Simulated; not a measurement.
Rb2PtP2 at 2 levels of theory: results, times and hardware

The system is a crystal of composition Rb2PtP2. A relaxation of cell and atoms at the r²SCAN+rVV10 level (5 atoms, 8×8×8 k mesh) finished in 2.2 min, on 2 threads of an Intel Xeon at 2.7 GHz. Every run below took under five minutes.

Starting cell: 5 atoms, space group R-3m, edges of 11.641 Å, angles of 17.6°, 25.09 Å³ per atom. Relaxation of cell and atoms, run with an electronic-structure code. Settings: plane waves to 500 eV with PAW; an 8×8×8 k mesh; no spin polarisation. r²SCAN+rVV10 took 2.2 min on 2 threads of an Intel Xeon at 2.7 GHz. Result: relaxed volume 25.68 Å³/atom, no gap.

Starting cell: 5 atoms, space group R-3m, edges of 10.272 Å, angles of 23°, 29.12 Å³ per atom. Relaxation of cell and atoms, run with an electronic-structure code. Further output: fields on a grid. Settings: plane waves to 420 eV with PAW; a 6×6×6 k mesh; no spin polarisation. PBEsol took 96 s on 2 threads of an Intel Xeon at 2.7 GHz. Result: relaxed volume 25.09 Å³/atom, no gap.

The r²SCAN+rVV10 run was launched with:
    dft run input.yaml --threads 2 --pin off --max-ram 2211MiB --backend cpu --events-out ev --progress --plain --runs-dir out

Times are wall-clock times, each measured once on a shared host, where other jobs can slow it. The program was a development build of December 2026, and later builds may differ in speed. Results belong to these settings; their convergence is not shown here.
